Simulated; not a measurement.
# The cost of calculations on C9H8O6W

C9H8O6W has 24 atoms, and is taken here as neutral and with spin multiplicity 3, which need not be its ground state. A run at the MP2/def2-SVP level (282 basis functions) finished in 23 s, on 4 threads of an Intel Xeon 6975P-C (Granite Rapids), building on an earlier run.

Neighbour distances include: W–O 2.34 Å, W–C 2.00 to 2.08 Å, C–O 1.15 to 1.46 Å, C–C 1.52 to 1.53 Å. Single points, run with an electronic-structure code. Settings: def2-SVP (282 functions); unrestricted; no search from other starts; core potential; started from an earlier run. Hardware for each run: 4 threads of an Intel Xeon 6975P-C (Granite Rapids).

| Method | Energy (hartree) | Correlation energy (hartree) | Wall time | Notes |
| --- | --- | --- | --- | --- |
| PBE-D4 | −864.85674 | – | 7.0 s |  |
| r²SCAN-D4 | −865.28647 | – | 14 s |  |
| PBE0-D4 | −864.77737 | – | 14 s |  |
| MP2 | −863.05700 | −2.64668 | 23 s | 15 frozen orbitals |

No ratio to PBE-D4 is drawn for r²SCAN-D4, PBE0-D4 or MP2, because of a start from an earlier run.

The MP2 run was launched with `dft run in.yaml --threads 4 --pin off --events-out ev --progress --plain --max-ram 6963MiB`.

Times are wall-clock times, each measured once on a shared host, where other jobs can slow it. The times of the program are those of a development build of December 2026. Results belong to these settings; their convergence is not shown here.
